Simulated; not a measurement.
# AlNO2: results and run times by method

AlNO2 has 4 atoms, and is taken here as neutral and with spin multiplicity 3, which need not be its ground state. A run at the r²SCAN-D4/def2-SVP level (60 basis functions) finished in 7.8 s, on 1 thread of an AMD EPYC (Zen 3). Every run below took under ten seconds.

Neighbour distances: Al–O 1.69 Å, Al–N 1.82 Å, N–O 1.21 to 1.51 Å. Single points, run with an electronic-structure code. Settings: unrestricted. Each one ran with 1 thread of an AMD EPYC (Zen 3).
- r²SCAN-D4 (def2-SVP, 60 functions; no search from other starts): 7.8 s; energy −447.13256 hartree
- HF (STO-3G, 24 functions): 6.6 s; energy −440.33016 hartree

No cost ratio is given, since the runs differ in settings. A busy host probably lengthened the runs of r²SCAN-D4/def2-SVP and HF/STO-3G.

The r²SCAN-D4/def2-SVP run was launched with `dft run input.yaml --threads 1 --pin off --max-ram 2610MiB --events-out events.jsonl --progress --plain --runs-dir runs`.

Each time is the wall time of a single run on a host shared with other jobs, which makes it rough. The times of the program are those of a development build of December 2026. Unless noted, its times include a search for a lower state from other starts. Results belong to these settings; their convergence is not shown here.
